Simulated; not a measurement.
# The cost of calculations on C7H5F

C7H5F (SMILES C#CC1=CC(F)C=C1) has 13 atoms, and is taken here as neutral and with spin multiplicity 1. A run at the r²SCAN-D4/def2-SVP level (137 basis functions) needed 4.5 s, on 2 threads of an Intel Xeon at 2.5 GHz (Skylake/Cascade Lake). Every run below took under ten seconds.

Neighbour distances: C–F 1.37 Å, C–C 1.20 to 1.50 Å, C–H 1.05 to 1.10 Å. Single points, computed with an electronic-structure code. Hardware for each run: 2 threads of an Intel Xeon at 2.5 GHz (Skylake/Cascade Lake).
- r²SCAN-D4 (def2-SVP, 137 functions; no search from other starts): 4.5 s; energy −368.99248 hartree, HOMO–LUMO gap 3.30 eV
- HF (STO-3G, 45 functions): 0.83 s; energy −362.62728 hartree

No ratio is drawn from the two times, since the runs differ in settings.

The r²SCAN-D4/def2-SVP run was launched with `dft run input.yaml --threads 2 --pin off --max-ram 5220MiB --events-out events.jsonl --progress --plain --runs-dir runs`.

Times are wall-clock times, each measured once on a host shared with other jobs, which makes it rough. The program was a development build of December 2026, and later builds may differ in speed. Unless noted, its times include a search for a lower state from other starts. The results hold for the settings shown, and need not be converged.
